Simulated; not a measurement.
# What HF and r²SCAN cost for CH4F3NSn

CH4F3NSn (SMILES [F][SnH2][NH]C(F)F) has 10 atoms, and is taken here as neutral and with spin multiplicity 1. A run at the r²SCAN-D4/def2-SVP level (116 basis functions) needed 2.4 s, on 2 threads of an Arm Neoverse V2.

Neighbour distances include: Sn–F 1.93 Å, Sn–N 2.04 Å, C–F 1.35 to 1.38 Å, C–N 1.39 Å. Single points, computed with an electronic-structure code. Each one ran with 2 threads of an Arm Neoverse V2.
- r²SCAN-D4 (def2-SVP, 116 functions; no search from other starts; core potential): 2.4 s; energy −608.70256 hartree, HOMO–LUMO gap 5.81 eV
- HF (STO-3G, 56 functions): 0.48 s; energy −6350.90693 hartree

No cost ratio is given, since the runs differ in settings.

The r²SCAN-D4/def2-SVP run was launched with `dft run input.yaml --threads 2 --pin off --max-ram 5220MiB --events-out events.jsonl --progress --plain --runs-dir runs`.

Times are wall-clock times, each measured once on a shared host, where other jobs can slow it. The program was a development build of December 2026, and later builds may differ in speed. Unless noted, its times include a search for a lower state from other starts. The results hold for the settings shown, and need not be converged.
